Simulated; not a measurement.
# The cost of calculations on Cs5

Cs5 has 5 atoms, and is taken here as neutral and with spin multiplicity 2. A run at the CCSD(T)/def2-SVP level (120 basis functions) needed 2.8 min, on 4 threads of an Arm Neoverse V1, building on an earlier run.

Neighbour distances: Cs–Cs 5.05 to 5.23 Å. Single points, run with an electronic-structure code. Settings: unrestricted; no search from other starts; core potential; started from an earlier run. Each one ran with 4 threads of an Arm Neoverse V1.
- PBE (def2-TZVP, 145 functions; also forces): 11 s; energy −100.79036 hartree, dipole 0.13 D
- r²SCAN (def2-TZVP, 145 functions): 68 s; energy −100.78386 hartree
- CAM-B3LYP (def2-TZVP, 145 functions): 27 s; energy −100.58001 hartree
- PBE0 (def2-TZVP, 145 functions): 19 s; energy −100.74734 hartree
- r²SCAN0 (def2-TZVP, 145 functions): 59 s; energy −100.70041 hartree
- CCSD(T) (def2-SVP, 120 functions; no frozen orbitals): 2.8 min; energy −99.54130 hartree, correlation energy −0.27088 hartree

No ratio to PBE/def2-TZVP is drawn for the higher levels, since the runs differ in settings. ⟨S²⟩ of the unrestricted determinant reaches 1.80, against 0.75 for a pure spin state. The T1 diagnostic reaches 0.057, so coupled cluster is less dependable here than usual.

The CCSD(T)/def2-SVP run was launched with `dft run in.yaml --threads 4 --pin off --events-out ev --progress --plain --max-ram 3916MiB`.

Times are wall-clock times, each measured once on a shared host, where other jobs can slow it. The times of the program are those of a development build of December 2026. The results hold for the settings shown, and need not be converged.
